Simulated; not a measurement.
# What LDA and CCSD(T) cost for C3H11AsSi

C3H11AsSi (SMILES CC[As](C)[SiH3]) has 16 atoms, and is taken here as neutral and with spin multiplicity 1. A run at the CCSD(T)/def2-SVP level (147 basis functions) took 30 s, on 4 threads of an Arm Neoverse V2. Every run below took under a minute.

Neighbour distances include: Si–As 2.36 Å, C–As 1.98 Å, C–C 1.52 Å, Si–H 1.49 Å. Single points, run with an electronic-structure code. Each run used 4 threads of an Arm Neoverse V2.

| Method | Basis | Energy (hartree) | Correlation energy (hartree) | HOMO–LUMO gap (eV) | Dipole (D) | Wall time | Notes |
| --- | --- | --- | --- | --- | --- | --- | --- |
| LDA | def2-TZVPP (337 functions) | −2640.74039 | – | 4.94 | – | 2.6 s |  |
| revPBE-D4 | def2-TZVPP (337 functions) | −2646.12797 | – | 5.11 | – | 4.2 s |  |
| B97M-V | def2-TZVPP (337 functions) | −2645.88291 | – | 5.48 | – | 19 s |  |
| r²SCAN-D4 | def2-TZVPP (337 functions) | −2646.25528 | – | 5.55 | 1.25 | 11 s | also forces |
| HSE06-D4 | def2-TZVPP (337 functions) | −2645.81738 | – | 6.11 | – | 8.5 s |  |
| PBE0-D4 | def2-TZVPP (337 functions) | −2645.83129 | – | 6.87 | – | 7.5 s |  |
| ωB97X-V | def2-TZVPP (337 functions) | −2646.08229 | – | 11.00 | – | 17 s |  |
| PBE-QIDH | def2-TZVPP (337 functions) | −2645.39920 | – | – | – | 15 s | 17 frozen orbitals |
| MP2 | def2-TZVPP (337 functions) | −2644.13944 | −0.94206 | – | – | 9.5 s | 17 frozen orbitals |
| RPA@PBE | def2-TZVPP (337 functions) | −2644.73032 | −1.60110 | – | – | 13 s | 17 frozen orbitals |
| CCSD(T) | def2-SVP (147 functions) | −2643.55906 | −0.87482 | – | – | 30 s | 17 frozen orbitals |

With matching settings and hardware, PBE-QIDH/def2-TZVPP took about 5.6 times as long as LDA/def2-TZVPP, MP2/def2-TZVPP about 3.6 times and RPA@PBE/def2-TZVPP about 4.8 times. No ratio to LDA/def2-TZVPP is drawn for r²SCAN-D4/def2-TZVPP or CCSD(T)/def2-SVP, since the runs differ in settings.

The CCSD(T)/def2-SVP run was launched with `dft run in.yaml --threads 4 --pin off --events-out ev --progress --plain --max-ram 11315MiB`.

Times are wall-clock times, each measured once on a shared host, where other jobs can slow it. The program was a development build of December 2026, and later builds may differ in speed. Unless noted, its times include a search for a lower state from other starts. Results belong to these settings; their convergence is not shown here.
